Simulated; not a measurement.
# The cost of calculations on CH6AlMgN

CH6AlMgN has 10 atoms, and is taken here as neutral and with spin multiplicity 1. A run at the r²SCAN-D4/def2-SVP level (94 basis functions) took 2.0 s, on 2 threads of an Arm Neoverse V1. Every run below took under ten seconds.

Neighbour distances include: Mg–Al 2.66 Å, Al–N 1.76 Å, Al–C 1.99 Å, Mg–N 2.03 Å. No bond of normal length joins CH4AlMgN, H and H, which come within 0.83 Å. Single points, run with an electronic-structure code. Hardware for each run: 2 threads of an Arm Neoverse V1.

| Method | Basis | Energy (hartree) | Wall time | Notes |
| --- | --- | --- | --- | --- |
| r²SCAN-D4 | def2-SVP (94 functions) | −538.60774 | 2.0 s | no search from other starts |
| HF | STO-3G (34 functions) | −530.64926 | 0.14 s |  |

No ratio is drawn from the two times, since the runs differ in settings.

The r²SCAN-D4/def2-SVP run was launched with `dft run input.yaml --threads 2 --pin off --max-ram 4350MiB --events-out events.jsonl --progress --plain --runs-dir runs`.

Times are wall-clock times, each measured once on a host shared with other jobs, which makes it rough. The program was a development build of December 2026, and later builds may differ in speed. Unless noted, its times include a search for a lower state from other starts. The results hold for the settings shown, and need not be converged.
